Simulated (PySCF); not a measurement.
# Timings for C5H8O3: B97-D and PBE0

C5H8O3 (SMILES O=C(O)C1CCCO1) has 16 atoms, and is taken here as neutral and with spin multiplicity 1. A TDDFT calculation at the PBE0/def2-SVPD level (233 basis functions) finished in 35 s in PySCF, on 1 thread of an Arm Neoverse V2. Every run below took under a minute.

Neighbour distances: C–O 1.20 to 1.41 Å, C–C 1.53 to 1.55 Å, O–H 0.97 Å, C–H 1.09 to 1.10 Å. TDDFT calculations with polarisability, computed with PySCF 2.14.0 (with in-house routines). Settings: density fitting. Each one ran with 1 thread of an Arm Neoverse V2.
- B97-D (IGLO-II, 224 functions; 1 singlet and 5 triplets; continuum solvent, acetonitrile): 21 s; lowest singlet excitation 5.01 eV, HOMO–LUMO gap 4.88 eV
- PBE0 (def2-SVPD, 233 functions; 6 singlets and 2 triplets): 35 s; lowest singlet excitation 5.52 eV, HOMO–LUMO gap 7.34 eV

No cost ratio is given, since the runs differ in settings.

Times are wall-clock times, each measured once on a host shared with other jobs, which makes it rough. Results belong to these settings; their convergence is not shown here.
